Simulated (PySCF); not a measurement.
# How long does PBE0 take for C8H16O2Si?

C8H16O2Si (SMILES C=C[Si](C=C)(OCC)OCC) has 27 atoms, and is taken here as neutral and with spin multiplicity 1. An NMR calculation at the PBE0/pcSseg-1 level (274 basis functions) needed 38 s in PySCF, on 2 threads of an AMD EPYC 9R45 (Zen 5). Every run below took under a minute.

Neighbour distances include: Si–O 1.65 to 1.67 Å, Si–C 1.86 to 1.87 Å, C–O 1.40 to 1.41 Å, C–C 1.34 to 1.51 Å. NMR calculations, computed with PySCF 2.14.0 (with in-house routines). Settings: pcSseg-1 (274 functions); density fitting. Each run used 2 threads of an AMD EPYC 9R45 (Zen 5).

| Method | Mean C shielding (ppm) | Mean H shielding (ppm) | HOMO–LUMO gap (eV) | Wall time | Notes |
| --- | --- | --- | --- | --- | --- |
| PBE0 | 92.6 | 27.46 | 7.13 | 38 s | also field gradients and fields on a grid |
| ωB97X-D | 92.5 | 27.60 | 10.83 | 34 s |  |

No cost ratio is given, since the runs differ in settings.

Each time is the wall time of a single run on a shared host, where other jobs can slow it. Results belong to these settings; their convergence is not shown here.
